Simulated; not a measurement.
# How long does CCSD(T) take for C7H5F?

C7H5F (SMILES FC1c2ccccc21) has 13 atoms, and is taken here as neutral and with spin multiplicity 1. A run at the CCSD(T)/def2-SVP level (137 basis functions) finished in 27 s, on 4 threads of an Arm Neoverse V1. Every run below took under a minute.

Neighbour distances: C–F 1.37 Å, C–C 1.36 to 1.48 Å, C–H 1.09 to 1.10 Å. Single points, run with an electronic-structure code. Each one ran with 4 threads of an Arm Neoverse V1.
- MP2 (def2-TZVPP, 318 functions; 8 frozen orbitals): 8.7 s; energy −368.79919 hartree, correlation energy −1.34521 hartree
- CCSD(T) (def2-SVP, 137 functions; 8 frozen orbitals): 27 s; energy −368.21200 hartree, correlation energy −1.17367 hartree

No ratio is drawn from the two times, since the runs differ in settings.

Another geometry was used too. Neighbour distances: C–F 1.37 Å, C–C 1.36 to 1.48 Å, C–H 1.08 to 1.09 Å. Single point, computed with an electronic-structure code. Settings: def2-SVP (137 functions); no search from other starts. r²SCAN-D4 took 1.8 s on 4 threads of an Arm Neoverse V1. Result: energy −369.02313 hartree.

The CCSD(T)/def2-SVP run was launched with `dft run input.yaml --threads 4 --pin off --max-ram 7830MiB --events-out events.jsonl --progress --plain --runs-dir runs`.

Each time is the wall time of a single run on a shared host, where other jobs can slow it. The times of the program are those of a development build of December 2026. Unless noted, its times include a search for a lower state from other starts. Results belong to these settings; their convergence is not shown here.
